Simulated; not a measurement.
# C5H5FSe: results and run times by method

C5H5FSe (SMILES Cc1c[se]cc1F) has 12 atoms, and is taken here as neutral and with spin multiplicity 1. A run at the CCSD(T)/def2-SVP level (141 basis functions) took 19 s, on 2 threads of an Intel Xeon 6975P-C (Granite Rapids). Every run below took under a minute.

Neighbour distances: C–Se 1.87 to 1.88 Å, C–F 1.35 Å, C–C 1.37 to 1.50 Å, C–H 1.10 to 1.11 Å. Single points, run with an electronic-structure code. Each run used 2 threads of an Intel Xeon 6975P-C (Granite Rapids).
- PBE0 (def2-SVPD, 204 functions; also forces): 6.6 s; energy −2693.81458 hartree, HOMO–LUMO gap 6.00 eV, dipole 1.22 D
- MP2 (def2-TZVPP, 304 functions; 15 frozen orbitals): 11 s; energy −2692.93767 hartree, correlation energy −1.32800 hartree
- CCSD(T) (def2-SVP, 141 functions; 15 frozen orbitals): 19 s; energy −2692.13358 hartree, correlation energy −1.15930 hartree

No ratio to PBE0/def2-SVPD is drawn for MP2/def2-TZVPP or CCSD(T)/def2-SVP, since the runs differ in settings.

Another geometry was used too. Neighbour distances: C–Se 1.85 to 1.86 Å, C–F 1.35 Å, C–C 1.36 to 1.49 Å, C–H 1.07 to 1.09 Å. Single point, run with an electronic-structure code. Settings: def2-SVP (141 functions); no search from other starts. r²SCAN-D4 took 2.0 s on 4 threads of an Arm Neoverse V2. Result: energy −2694.24348 hartree.

The CCSD(T)/def2-SVP run was launched with `dft run input.yaml --threads 2 --pin off --max-ram 5220MiB --events-out events.jsonl --progress --plain --runs-dir runs`.

Times are wall-clock times, each measured once on a shared host, where other jobs can slow it. The program was a development build of December 2026, and later builds may differ in speed. Unless noted, its times include a search for a lower state from other starts. The results hold for the settings shown, and need not be converged.
